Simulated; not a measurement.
What LDA and CCSD(T) cost for SnBrCl2F

SnBrCl2F (SMILES [F][Sn]([Cl])([Cl])[Br]) has 5 atoms, and is taken here as neutral and with spin multiplicity 1. A run at the CCSD(T)/def2-TZVPP level (213 basis functions) needed 28 s, on 4 threads of an Intel Xeon Platinum 8488C (Sapphire Rapids).

Neighbour distances: Sn–Br 2.43 Å, Sn–Cl 2.28 Å, Sn–F 1.89 Å. Single points, computed with an electronic-structure code. Settings: core potential. Each one ran with 4 threads of an Intel Xeon Platinum 8488C (Sapphire Rapids).

Method        Basis                       Energy (hartree)  Correlation energy (hartree)  HOMO–LUMO gap (eV)  Dipole (D)  Wall time  Notes
LDA           def2-TZVPP (213 functions)  −3801.45419       –                             3.78                –           0.80 s
BLYP-D4       def2-TZVPP (213 functions)  −3808.92116       –                             3.83                –           1.1 s
B97M-V        def2-TZVPP (213 functions)  −3808.21508       –                             4.68                –           3.5 s
r²SCAN-D4     def2-TZVPP (213 functions)  −3808.91803       –                             4.48                1.32        2.5 s      also forces
CAM-B3LYP-D4  def2-TZVPP (213 functions)  −3809.06762       –                             8.50                –           2.6 s
HSE06-D4      def2-TZVPP (213 functions)  −3808.24882       –                             5.41                –           2.4 s
PBE0-D4       def2-TZVPP (213 functions)  −3808.26506       –                             6.18                –           2.1 s
PBE-QIDH      def2-TZVPP (213 functions)  −3807.57730       –                             –                   –           3.6 s      24 frozen orbitals
MP2           def2-QZVPP (368 functions)  −3806.34284       −1.80165                      –                   –           9.5 s      24 frozen orbitals
RPA@PBE       def2-TZVPP (213 functions)  −3806.17771       −1.80030                      –                   –           2.8 s      24 frozen orbitals
CCSD(T)       def2-TZVPP (213 functions)  −3805.72904       −1.27161                      –                   –           28 s       24 frozen orbitals

With matching settings and hardware, PBE-QIDH/def2-TZVPP took about 3.2 times as long as BLYP-D4/def2-TZVPP, RPA@PBE/def2-TZVPP about 2.6 times and CCSD(T)/def2-TZVPP about 25 times. No ratio to BLYP-D4/def2-TZVPP is drawn for r²SCAN-D4/def2-TZVPP or MP2/def2-QZVPP, since the runs differ in settings.

The CCSD(T)/def2-TZVPP run was launched with:
    dft run in.yaml --threads 4 --pin off --events-out ev --progress --plain --max-ram 10444MiB

Each time is the wall time of a single run on a host shared with other jobs, which makes it rough. The times of the program are those of a development build of December 2026. Unless noted, its times include a search for a lower state from other starts. Results belong to these settings; their convergence is not shown here.
